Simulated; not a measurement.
# Timings for C2H2F3Ga: r²SCAN and PBE0

C2H2F3Ga (SMILES FC=[CH][Ga]([F])[F]) has 8 atoms, and is taken here as neutral and with spin multiplicity 3, which need not be its ground state. A run at the PBE0/def2-SVPD level (163 basis functions) took 8.4 s, on 2 threads of an Intel Xeon Platinum 8259CL (Cascade Lake). Every run below took under ten seconds.

Neighbour distances include: Ga–F 1.74 to 1.75 Å, Ga–C 1.91 Å, C–F 1.32 Å, C–C 1.34 Å. Single point, computed with an electronic-structure code. Settings: def2-SVPD (163 functions); unrestricted. PBE0 took 8.4 s on 2 threads of an Intel Xeon Platinum 8259CL (Cascade Lake). Result: energy −2300.57325 hartree.

Another geometry was used too. Neighbour distances include: Ga–F 1.74 to 1.75 Å, Ga–C 1.99 Å, C–F 1.33 Å, C–C 1.32 Å. Single point, run with an electronic-structure code. Settings: def2-SVP (112 functions); unrestricted; no search from other starts. r²SCAN-D4 took 4.8 s on 2 threads of an Intel Xeon Platinum 8259CL (Cascade Lake). Result: energy −2300.98907 hartree.

The PBE0/def2-SVPD run was launched with `dft run input.yaml --threads 2 --pin off --max-ram 4350MiB --events-out events.jsonl --progress --plain --runs-dir runs`.

Times are wall-clock times, each measured once on a host shared with other jobs, which makes it rough. The program was a development build of December 2026, and later builds may differ in speed. Unless noted, its times include a search for a lower state from other starts. Results belong to these settings; their convergence is not shown here.
